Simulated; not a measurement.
# C3H3 at 8 levels of theory: results, times and hardware

C3H3 has 6 atoms, and is taken here with a charge of −1 and with spin multiplicity 3, which need not be its ground state. A run at the CCSD(T)/def2-QZVPPD level (285 basis functions) finished in 35 min, on 4 threads of an Intel Xeon Platinum 8259CL (Cascade Lake).

Neighbour distances: C–C 1.22 to 1.37 Å, C–H 1.06 to 1.09 Å. Single points, computed with an electronic-structure code. Settings: unrestricted. Hardware for each run: 4 threads of an Intel Xeon Platinum 8259CL (Cascade Lake).

| Method | Basis | Energy (hartree) | Correlation energy (hartree) | Wall time | Notes |
| --- | --- | --- | --- | --- | --- |
| LDA | def2-TZVPPD | −114.90226 | – | 3.4 s |  |
| PBE-D4 | def2-TZVPPD | −115.84699 | – | 6.3 s |  |
| r²SCAN-D4 | def2-TZVPPD | −115.92646 | – | 12 s |  |
| B3LYP-D4 | def2-TZVPPD | −116.01230 | – | 6.1 s |  |
| PBE0-D4 | def2-SVPD (84 functions) | −115.70351 | – | 4.2 s |  |
| ωB97M-V | def2-TZVPPD | −115.93085 | – | 21 s |  |
| B2PLYP | def2-TZVPPD | −115.88726 | – | 14 s | 3 frozen orbitals |
| CCSD(T) | def2-TZVPPD | −115.72828 | −0.49888 | 41 s | 3 frozen orbitals |
| CCSD(T) | def2-QZVPPD (285 functions) | −115.77020 | −0.52043 | 35 min | 3 frozen orbitals |

No ratio to PBE-D4/def2-TZVPPD is drawn for the higher levels, because of different settings or searches for a lower state. ⟨S²⟩ of the unrestricted determinant reaches 2.21, against 2.00 for a pure spin state.

The CCSD(T)/def2-QZVPPD run was launched with `dft run input.yaml --threads 4 --pin off --max-ram 10240MiB --backend cpu --events-out ev --progress --plain --runs-dir out`.

Each time is the wall time of a single run on a shared host, where other jobs can slow it. The program was a development build of December 2026, and later builds may differ in speed. Unless noted, its times include a search for a lower state from other starts. The results hold for the settings shown, and need not be converged.
